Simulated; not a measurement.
# Timings for C2H9BOSi: r²SCAN, CCSD(T) and more

C2H9BOSi (SMILES BC[SiH](C)O) has 14 atoms, and is taken here as neutral and with spin multiplicity 1. A run at the CCSD(T)/def2-SVP level (119 basis functions) finished in 32 s, on 2 threads of an AMD EPYC (Zen 3). Every run below took under a minute.

Neighbour distances include: Si–O 1.67 Å, Si–C 1.88 to 1.92 Å, B–C 1.54 Å, Si–H 1.49 Å. Single points, run with an electronic-structure code. Each one ran with 2 threads of an AMD EPYC (Zen 3).
- MP2 (def2-TZVPP, 292 functions; 9 frozen orbitals): 17 s; energy −470.41999 hartree, correlation energy −0.82317 hartree
- CCSD(T) (def2-SVP, 119 functions; 9 frozen orbitals): 32 s; energy −470.01763 hartree, correlation energy −0.74105 hartree

No cost ratio is given, since the runs differ in settings.

Another geometry was used too. Neighbour distances include: Si–O 1.63 Å, Si–C 1.90 to 1.92 Å, B–C 1.54 Å, Si–H 1.46 Å. Single point, run with an electronic-structure code. Settings: def2-SVP (119 functions); no search from other starts. r²SCAN-D4 took 4.5 s on 2 threads of an AMD EPYC (Zen 3). Result: energy −470.86770 hartree, HOMO–LUMO gap 5.37 eV.

The CCSD(T)/def2-SVP run was launched with `dft run input.yaml --threads 2 --pin off --max-ram 5220MiB --events-out events.jsonl --progress --plain --runs-dir runs`.

Times are wall-clock times, each measured once on a host shared with other jobs, which makes it rough. The times of the program are those of a development build of December 2026. Unless noted, its times include a search for a lower state from other starts. Results belong to these settings; their convergence is not shown here.
